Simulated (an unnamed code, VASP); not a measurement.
# CaSe at 8 levels of theory: results, times and hardware

The system is a crystal of composition CaSe. A run at the G₀W₀+BSE@PBE level (2 atoms, 4×4×4 k mesh) took 30 s in VASP, with 4 MPI ranks on an AMD EPYC 7R13 (Zen 3).

Cell: 2 atoms, space group Fm-3m, edges of 4.180 Å, angles of 60°, 25.83 Å³ per atom. Single points, computed with VASP 6.6.1. Settings: no spin polarisation.

| Method | Basis | k mesh | Gap (eV) | Lowest direct exciton (eV) | Pressure (GPa) | Wall time | Hardware | Notes |
| --- | --- | --- | --- | --- | --- | --- | --- | --- |
| PBE | PAW (Ca_sv, Se), 520 eV | 8×8×8 | 2.02 | – | 1.3 | 7.9 s | 1 MPI rank, Intel Xeon 6975P-C (Granite Rapids) |  |
| r²SCAN | PAW (Ca_sv, Se), 520 eV | 8×8×8 | 2.49 | – | 0.9 | 30 s | 1 MPI rank, Intel Xeon 6975P-C (Granite Rapids) |  |
| HSE06 | PAW (Ca_sv, Se), 520 eV | 6×6×6 | 3.00 | – | 0.9 | 13 min | 4 MPI ranks, Intel Xeon 6975P-C (Granite Rapids) | PRECFOCK = Fast; also bands on a path |
| PBE0 | PAW (Ca_sv, Se), 520 eV | 6×6×6 | 3.67 | – | 0.8 | 66 min | 1 MPI rank, Intel Xeon Platinum 8259CL (Cascade Lake) |  |
| G₀W₀@LDA | PAW (Ca_sv_GW, Se_GW), 500 eV | 4×4×4 | 3.62 | – | – | 67 s | 4 MPI ranks, Intel Xeon Platinum 8559C (Emerald Rapids) | 223 bands; screening to 150 eV; PRECFOCK = Fast |
| G₀W₀@PBE | PAW (Ca_sv_GW, Se_GW), 350 eV | 4×4×4 | 3.73 | – | – | 55 s | 4 MPI ranks, Intel Xeon Platinum 8375C (Ice Lake) | 248 bands; screening to 160 eV; PRECFOCK = Fast |
| QSGW₀@PBE | PAW (Ca_sv_GW, Se_GW), 350 eV | 4×4×4 | 3.70 | – | – | 13 min | 4 MPI ranks, AMD EPYC 7R13 (Zen 3) | 244 bands; screening to 160 eV; 4 iterations; PRECFOCK = Fast |
| G₀W₀+BSE@PBE | PAW (Ca_sv_GW, Se_GW), 280 eV | 4×4×4 | 3.46 | 3.95 | – | 30 s | 4 MPI ranks, AMD EPYC 7R13 (Zen 3) | 40 bands; screening to 100 eV; BSE over 4 filled and 4 empty bands; PRECFOCK = Fast in GW |

No ratio to PBE is drawn for the higher levels, because of different hardware or settings or possibly different loads on the hosts. From PBE to r²SCAN the gap goes from 2.02 to 2.49 eV. The 3.62 eV of G₀W₀@LDA is a quasiparticle gap; its starting point has 1.86 eV. The exciton of G₀W₀+BSE@PBE is to be compared with that run's direct quasiparticle gap of 4.43 eV. The times of r²SCAN, HSE06 and PBE0 include a first step with PBE, which took 7.2 s, 3.3 s and 24 s. Of the 30 s for G₀W₀+BSE@PBE, the GW step itself took 16 s and the BSE step took 4.8 s. A busy host probably lengthened the runs of r²SCAN and QSGW₀@PBE.

The cell is the same as above. Single points, run with the unnamed code. Settings: no spin polarisation.

| Method | Basis | k mesh | Gap (eV) | Pressure (GPa) | Notes |
| --- | --- | --- | --- | --- | --- |
| PBE | all-electron LAPW | 4×4×4 | 2.02 | 1.3 | also forces and stress |
| r²SCAN | PAW, 500 eV | 8×8×8 | 2.49 | 0.6 | also forces, stress, bands on a path and band characters |
| HSE06 | PAW, 420 eV | 6×6×6 | 2.97 | 0.8 | also forces, stress and bands on a path |
| G₀W₀@PBE | PAW, 420 eV | 4×4×4 | 3.73 | – | 382 empty bands; screening to 220 eV; contour deformation |

No ratio to PBE is drawn for r²SCAN, HSE06 or G₀W₀@PBE, since the runs differ in hardware and settings. The 3.73 eV of G₀W₀@PBE is a quasiparticle gap; its starting point has 2.02 eV.

The starting cell is the same as above. Relaxations of cell and atoms, computed with VASP 6.6.1. Settings: plane waves to 600 eV with PAW (Ca_sv, Se); an 8×8×8 k mesh; no spin polarisation. Each one ran with 1 MPI rank on an Intel Xeon Platinum 8488C (Sapphire Rapids).

| Method | Relaxed volume (Å³/atom) | Gap (eV) | Wall time |
| --- | --- | --- | --- |
| PBE | 26.54 | 2.08 | 59 s |
| r²SCAN | 26.25 | 2.53 | 4.3 min |

No cost ratio is given, because of possibly different numbers of steps. The cell relaxes to 26.25 Å³ per atom with r²SCAN, against 26.54 with PBE.

Starting cell: 2 atoms, space group Fm-3m, edges of 4.197 Å, angles of 60°, 26.13 Å³ per atom. Relaxation of cell and atoms, run with the unnamed code. Settings: plane waves to 420 eV with PAW; a 4×4×4 k mesh; no spin polarisation. HSE06 result: relaxed volume 26.27 Å³/atom, gap 3.01 eV.

Each step of the G₀W₀+BSE@PBE run was launched with `mpirun -np 4 vasp_std > vasp.out`.

Times are wall-clock times, each measured once on a shared host, where other jobs can slow it. Gaps are read on the k mesh, which can miss the band edges. Results belong to these settings; their convergence is not shown here.
